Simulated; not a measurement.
# Timings for C12H8N2Ru: PBE, PBE0 and more

C12H8N2Ru has 23 atoms, and is taken here with a charge of +1 and with spin multiplicity 2. A run at the PBE0-D4/def2-SVP level (267 basis functions) needed 56 s, on 4 threads of an Arm Neoverse V1. Every run below took under five minutes.

Neighbour distances: Ru–C 2.17 to 2.19 Å, C–N 1.17 Å, C–C 1.43 to 1.45 Å, C–H 1.10 Å. Single points, computed with an electronic-structure code. Settings: def2-SVP (267 functions); unrestricted; no search from other starts; core potential. Each one ran with 4 threads of an Arm Neoverse V1.
- PBE-D4 (started from an earlier run): 18 s; energy −665.16380 hartree
- r²SCAN-D4 (started from an earlier run): 2.6 min; energy −665.52062 hartree
- PBE0-D4: 56 s; energy −665.14159 hartree

No ratio to PBE-D4 is drawn for r²SCAN-D4 or PBE0-D4, because of different settings or a start from an earlier run.

The PBE0-D4 run was launched with `dft run in.yaml --threads 4 --pin off --events-out ev --progress --plain --max-ram 6963MiB`.

Each time is the wall time of a single run on a host shared with other jobs, which makes it rough. The program was a development build of December 2026, and later builds may differ in speed. Results belong to these settings; their convergence is not shown here.
